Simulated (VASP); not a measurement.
# NdOF at 3 levels of theory: results, times and hardware

The system is a crystal of composition NdOF. A run at the r²SCAN+U level (6 atoms, 6×6×6 k mesh) needed 2.8 h in VASP, with 1 MPI rank on an AMD EPYC (Zen 5).

Cell: 6 atoms, space group R-3m, edges of 6.929 Å, angles of 33.1°, 14.74 Å³ per atom. Single points with forces and stress, computed with VASP 6.6.1. Settings: a 6×6×6 k mesh.

| Method | Basis | Gap (eV) | Pressure (GPa) | Largest force (eV/Å) | Net moment (μB) | Wall time | Hardware | Notes |
| --- | --- | --- | --- | --- | --- | --- | --- | --- |
| LDA+U | PAW (F, Nd, O), 600 eV | none | −8.4 | 0.389 | – | 23 min | 1 MPI rank, Intel Xeon Platinum 8488C (Sapphire Rapids) | U = 4 eV on Nd; no spin polarisation |
| PBEsol+U | PAW (F, Nd, O), 600 eV | none | −2.8 | 0.375 | – | 15 min | 1 MPI rank, AMD EPYC (Zen 5) | U = 5 eV on Nd; no spin polarisation |
| r²SCAN+U | PAW (F, Nd, O), 800 eV | 3.01 | 0.4 | 0.066 | 6.00 | 2.8 h | 1 MPI rank, AMD EPYC (Zen 5) | U = 2 eV on Nd; spin-polarised; also populations |

No ratio to LDA+U is drawn for r²SCAN+U, since the runs differ in hardware and settings. The time of r²SCAN+U includes a first step with PBE, which took 52 min.

Each step of the r²SCAN+U run was launched with `mpirun -np 1 vasp_std > vasp.out`.

Each time is the wall time of a single run on a shared host, where other jobs can slow it. Gaps are read on the k mesh, which can miss the band edges. Some runs may not have reached the lowest state. The results hold for the settings shown, and need not be converged.
